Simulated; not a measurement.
# C6H7FGe: results and run times by method

C6H7FGe has 15 atoms, and is taken here as neutral and with spin multiplicity 1. A run at the r²SCAN-D4/def2-SVP level (165 basis functions) needed 3.0 s, on 4 threads of an Arm Neoverse V1.

Neighbour distances: Ge–F 1.82 Å, C–C 1.39 Å, Ge–H 1.68 Å, C–H 1.08 Å. No bond of normal length joins C6H6 and GeHF, which come within 2.89 Å. Single points, run with an electronic-structure code. Hardware for each run: 4 threads of an Arm Neoverse V1.
- r²SCAN-D4 (def2-SVP, 165 functions; no search from other starts): 3.0 s; energy −2409.00179 hartree
- HF (STO-3G, 60 functions): 0.36 s; energy −2378.19154 hartree

No ratio is drawn from the two times, since the runs differ in settings.

The r²SCAN-D4/def2-SVP run was launched with `dft run input.yaml --threads 4 --pin off --max-ram 7830MiB --events-out events.jsonl --progress --plain --runs-dir runs`.

Times are wall-clock times, each measured once on a host shared with other jobs, which makes it rough. The times of the program are those of a development build of December 2026. Unless noted, its times include a search for a lower state from other starts. The results hold for the settings shown, and need not be converged.
